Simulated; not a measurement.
GePHO2 at 2 levels of theory: results, times and hardware

GePHO2 (SMILES [O]1[PH]2=[Ge]1[O]2) has 5 atoms, and is taken here as neutral and with spin multiplicity 3, which need not be its ground state. A run at the PBE0/def2-TZVPD level (186 basis functions) finished in 31 s, on 1 thread of an Arm Neoverse V1. Every run below took under a minute.

Neighbour distances: Ge–P 2.59 Å, Ge–O 1.84 Å, P–O 1.68 Å, P–H 1.45 Å. Single point, run with an electronic-structure code. Settings: def2-TZVPD (186 functions); unrestricted. PBE0 took 31 s on 1 thread of an Arm Neoverse V1. Result: energy −2568.88401 hartree.

Another geometry was used too. Neighbour distances: Ge–P 2.61 Å, Ge–O 1.85 Å, P–O 1.67 Å, P–H 1.42 Å. Single point, computed with an electronic-structure code. Settings: def2-SVP (83 functions); unrestricted; no search from other starts. r²SCAN-D4 took 5.7 s on 1 thread of an Arm Neoverse V1. Result: energy −2568.74927 hartree.

The PBE0/def2-TZVPD run was launched with:
    dft run input.yaml --threads 1 --pin off --max-ram 2610MiB --events-out events.jsonl --progress --plain --runs-dir runs

Each time is the wall time of a single run on a shared host, where other jobs can slow it. The program was a development build of December 2026, and later builds may differ in speed. Unless noted, its times include a search for a lower state from other starts. Results belong to these settings; their convergence is not shown here.
